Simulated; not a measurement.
# The cost of calculations on HfB7

HfB7 has 8 atoms, and is taken here with a charge of −1 and with spin multiplicity 5, which need not be its ground state. A run at the CCSD(T)/def2-SVPD level (175 basis functions) took 6.0 min, on 4 threads of an Intel Xeon Platinum 8488C (Sapphire Rapids), building on an earlier run. Every run below took under ten minutes.

Neighbour distances: Hf–B 2.19 to 2.47 Å, B–B 1.62 to 2.07 Å. Single points, computed with an electronic-structure code. Settings: unrestricted; no search from other starts; core potential; started from an earlier run. Each run used 4 threads of an Intel Xeon Platinum 8488C (Sapphire Rapids).

| Method | Basis | Energy (hartree) | Correlation energy (hartree) | Wall time | Notes |
| --- | --- | --- | --- | --- | --- |
| PBE-D4 | def2-TZVPD (302 functions) | −221.54597 | – | 9.0 s |  |
| revPBE-D4 | def2-TZVPD (302 functions) | −221.83165 | – | 10 s |  |
| B97M-V | def2-TZVPD (302 functions) | −221.88786 | – | 27 s |  |
| r²SCAN-D4 | def2-TZVPD (302 functions) | −221.69715 | – | 15 s |  |
| PBE0-D4 | def2-TZVPD (302 functions) | −221.52796 | – | 27 s |  |
| MP2 | def2-TZVPD (302 functions) | −220.94241 | −0.96458 | 17 s | 7 frozen orbitals |
| CCSD(T) | def2-SVPD (175 functions) | −220.68806 | −0.89624 | 6.0 min | 7 frozen orbitals |

No ratio to PBE-D4/def2-TZVPD is drawn for the higher levels, because of different settings or a start from an earlier run. ⟨S²⟩ of the unrestricted determinant reaches 6.33, against 6.00 for a pure spin state. The T1 diagnostic reaches 0.049, so coupled cluster is less dependable here than usual.

The CCSD(T)/def2-SVPD run was launched with `dft run in.yaml --threads 4 --pin off --events-out ev --progress --plain --max-ram 4787MiB`.

Times are wall-clock times, each measured once on a host shared with other jobs, which makes it rough. The program was a development build of December 2026, and later builds may differ in speed. The results hold for the settings shown, and need not be converged.
